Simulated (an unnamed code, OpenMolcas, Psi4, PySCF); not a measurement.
The cost of calculations on C2H4S

C2H4S (SMILES C1CS1) has 7 atoms, and is taken here as neutral and with spin multiplicity 3, which need not be its ground state.

Neighbour distances: C–S 1.80 Å, C–C 1.48 Å, C–H 1.08 Å. Single points, run with Psi4 1.11. Settings: aug-cc-pVDZ (109 functions); unrestricted.

Method   Energy (hartree)  Correlation energy (hartree)  Dipole (D)  Wall time  Hardware                                               Notes
revPBE   −476.53979        –                             1.06        64 s       1 thread, Intel Xeon Platinum 8375C (Ice Lake)         also forces
M06-L    −476.61243        –                             1.12        1.7 min    1 thread, Intel Xeon Platinum 8375C (Ice Lake)
r²SCAN   −476.55155        –                             1.28        2.8 min    1 thread, Intel Xeon Platinum 8375C (Ice Lake)
HF       −475.41337        –                             1.35        6.6 s      1 thread, Intel Xeon 6975P-C (Granite Rapids)
B3LYP    −476.64345        –                             1.10        30 s       1 thread, Intel Xeon 6975P-C (Granite Rapids)
HSE06    −476.41735        –                             1.17        73 s       1 thread, Intel Xeon Platinum 8488C (Sapphire Rapids)
ωB97X-V  −476.53587        –                             1.25        2.8 min    1 thread, Intel Xeon Platinum 8375C (Ice Lake)
B2PLYP   −476.39311        –                             –           28 s       1 thread, Intel Xeon 6975P-C (Granite Rapids)          7 frozen orbitals; density fitting for correlation
MP2      −475.82612        −0.41275                      –           17 s       1 thread, Intel Xeon 6975P-C (Granite Rapids)          7 frozen orbitals
MP3      −475.85973        −0.44635                      –           37 s       1 thread, Intel Xeon Platinum 8375C (Ice Lake)         7 frozen orbitals
CCSD     −475.86600        −0.45263                      –           2.1 min    1 thread, Intel Xeon Platinum 8375C (Ice Lake)         7 frozen orbitals

With matching settings and hardware, CCSD took about 3.4 times as long as MP3. MP2 gives 91 % of the correlation energy of CCSD.

The geometry is the same as above. Single points, computed with PySCF 2.14.0. Settings: aug-cc-pVDZ (109 functions); unrestricted.

Method  Energy (hartree)  Dipole (D)  Notes
PBE     −476.35134        1.07
r²SCAN  −476.55153        1.28
PBE0    −476.39402        1.18
B2PLYP  −476.39307        –           7 frozen orbitals

The geometry is the same as above. Single points, computed with the unnamed code. Settings: aug-cc-pVDZ (109 functions); unrestricted. Hardware for each run: 1 thread of an Arm Neoverse V2.

Method   Energy (hartree)  Correlation energy (hartree)  Notes
PBE      −476.35134        –
r²SCAN   −476.55153        –
HF       −475.41337        –
B3LYP    −476.64345        –
B2PLYP   −476.39307        –                             7 frozen orbitals
MP2      −475.82612        −0.41275                      7 frozen orbitals
CCSD(T)  −475.88324        −0.46987                      7 frozen orbitals

No ratio to PBE is drawn for the higher levels, because of different settings or searches for a lower state. MP2 gives 88 % of the correlation energy of CCSD(T).

The geometry is the same as above. Single points, run with OpenMolcas 26.06. Settings: aug-cc-pVDZ (109 functions); unrestricted. Each run used 1 thread of an Arm Neoverse V1.

Method  Energy (hartree)  Dipole (D)
PBE     −476.35133        1.07
r²SCAN  −476.55153        1.28
HF      −475.41337        1.35
PBE0    −476.39402        1.18

The CCSD(T) run was launched with:
    dft run in.yaml --threads 1 --pin off --max-ram 3480MiB --events-out events.jsonl --progress --plain --runs-dir runs

Times are wall-clock times, each measured once on a host shared with other jobs, which makes it rough. Results belong to these settings; their convergence is not shown here.
